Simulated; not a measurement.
# What r²SCAN and PBE0 cost for SiPH4F

SiPH4F (SMILES F[SiH2]P) has 7 atoms, and is taken here as neutral and with spin multiplicity 3, which need not be its ground state. A run at the PBE0/def2-TZVPD level (162 basis functions) finished in 13 s, on 1 thread of an Intel Xeon 6975P-C (Granite Rapids). Every run below took under a minute.

Neighbour distances: Si–P 2.28 Å, Si–F 1.65 Å, P–H 1.44 Å, Si–H 1.50 Å. Single point, run with an electronic-structure code. Settings: def2-TZVPD (162 functions); unrestricted. PBE0 took 13 s on 1 thread of an Intel Xeon 6975P-C (Granite Rapids). Result: energy −732.67058 hartree.

Another geometry was used too. Neighbour distances: Si–P 2.24 Å, Si–F 1.61 Å, P–H 1.39 Å, Si–H 1.45 Å. Single point, computed with an electronic-structure code. Settings: def2-SVP (70 functions); unrestricted; no search from other starts. r²SCAN-D4 took 2.0 s on 1 thread of an Intel Xeon 6975P-C (Granite Rapids). Result: energy −732.54856 hartree.

The PBE0/def2-TZVPD run was launched with `dft run input.yaml --threads 1 --pin off --max-ram 2610MiB --events-out events.jsonl --progress --plain --runs-dir runs`.

Each time is the wall time of a single run on a shared host, where other jobs can slow it. The times of the program are those of a development build of December 2026. Unless noted, its times include a search for a lower state from other starts. Results belong to these settings; their convergence is not shown here.
